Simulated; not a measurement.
The cost of calculations on CH2BF2N

CH2BF2N has 7 atoms, and is taken here with a charge of +1 and with spin multiplicity 2. A run at the PBE0/aug-cc-pVTZ level (276 basis functions) finished in 12 s, on 2 threads of an Arm Neoverse V2. Every run below took under a minute.

Neighbour distances: B–F 1.33 Å, C–N 1.25 Å, B–N 1.40 Å, C–H 1.09 to 1.10 Å. Single points with forces, run with an electronic-structure code. Each one ran with 2 threads of an Arm Neoverse V2.

Method  Basis                        Energy (hartree)  Correlation energy (hartree)  Wall time  Notes
PBE0    aug-cc-pVTZ (276 functions)  −318.12743        –                             12 s       unrestricted
MP2     cc-pVDZ (80 functions)       −317.54526        −0.70185                      6.0 s      5 frozen orbitals; restricted open-shell

No ratio is drawn from the two times, since the runs differ in settings.

The PBE0/aug-cc-pVTZ run was launched with:
    dft run in.yaml --threads 2 --pin off --events-out ev --progress --plain --max-ram 4352MiB

Each time is the wall time of a single run on a host shared with other jobs, which makes it rough. The program was a development build of December 2026, and later builds may differ in speed. Unless noted, its times include a search for a lower state from other starts. The results hold for the settings shown, and need not be converged.
